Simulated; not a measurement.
CH4NaOSb at 2 levels of theory: results, times and hardware

CH4NaOSb has 8 atoms, and is taken here as neutral and with spin multiplicity 1. A run at the r²SCAN-D4/def2-SVP level (89 basis functions) took 11 s, on 1 thread of an AMD EPYC (Zen 3).

Neighbour distances include: Na–Sb 3.03 Å, Sb–O 2.00 Å, C–Sb 1.96 Å, Na–O 2.45 Å. Single points, computed with an electronic-structure code. Each run used 1 thread of an AMD EPYC (Zen 3).

Method     Basis                    Energy (hartree)  Wall time  Notes
r²SCAN-D4  def2-SVP (89 functions)  −518.03583        11 s       no search from other starts; core potential
HF         STO-3G (50 functions)    −6524.59678       2.4 s

No ratio is drawn from the two times, since the runs differ in settings.

The r²SCAN-D4/def2-SVP run was launched with:
    dft run input.yaml --threads 1 --pin off --max-ram 2610MiB --events-out events.jsonl --progress --plain --runs-dir runs

Times are wall-clock times, each measured once on a host shared with other jobs, which makes it rough. The times of the program are those of a development build of December 2026. Unless noted, its times include a search for a lower state from other starts. Results belong to these settings; their convergence is not shown here.
